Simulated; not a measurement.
# How long does r²SCAN take for C3H3LiMg?

C3H3LiMg has 8 atoms, and is taken here as neutral and with spin multiplicity 1. A run at the r²SCAN-D4/def2-SVP level (84 basis functions) took 1.7 s, on 2 threads of an Arm Neoverse V1. Every run below took under ten seconds.

Neighbour distances: Mg–C 2.13 to 2.40 Å, C–C 1.29 to 1.46 Å, Li–C 1.90 to 2.45 Å, C–H 1.09 to 1.10 Å. Single points, run with an electronic-structure code. Hardware for each run: 2 threads of an Arm Neoverse V1.
- r²SCAN-D4 (def2-SVP, 84 functions; no search from other starts): 1.7 s; energy −323.35930 hartree
- HF (STO-3G, 32 functions): 0.12 s; energy −318.21870 hartree

No cost ratio is given, since the runs differ in settings.

The r²SCAN-D4/def2-SVP run was launched with `dft run input.yaml --threads 2 --pin off --max-ram 4350MiB --events-out events.jsonl --progress --plain --runs-dir runs`.

Times are wall-clock times, each measured once on a host shared with other jobs, which makes it rough. The program was a development build of December 2026, and later builds may differ in speed. Unless noted, its times include a search for a lower state from other starts. Results belong to these settings; their convergence is not shown here.
